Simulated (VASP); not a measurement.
# The cost of calculations on LiAc3

The system is a crystal of composition LiAc3. A run at the HSE06 level (4 atoms, 4×4×4 k mesh) finished in 1.7 h in VASP, with 1 MPI rank on an Intel Xeon.

Cell: 4 atoms, space group Pm-3m, edges of 5.451 Å, angles of 90°, 40.49 Å³ per atom. Single points, computed with VASP 6.6.1. Settings: no spin polarisation. Each run used 1 MPI rank on an Intel Xeon.

| Method | Basis | k mesh | Gap (eV) | Pressure (GPa) | Wall time |
| --- | --- | --- | --- | --- | --- |
| PBE | PAW (Ac, Li_sv), 750 eV | 6×6×6 | none | 0.0 | 2.3 min |
| r²SCAN | PAW (Ac, Li_sv), 830 eV | 6×6×6 | none | 0.2 | 11 min |
| HSE06 | PAW (Ac, Li_sv), 650 eV | 4×4×4 | none | 0.2 | 1.7 h |

No ratio to PBE is drawn for r²SCAN or HSE06, since the runs differ in settings. The times of r²SCAN and HSE06 include a first step with PBE, which took 2.2 min and 46 s.

Each step of the HSE06 run was launched with `mpirun -np 1 vasp_std > vasp.out`.

Each time is the wall time of a single run on a host shared with other jobs, which makes it rough. Results belong to these settings; their convergence is not shown here.
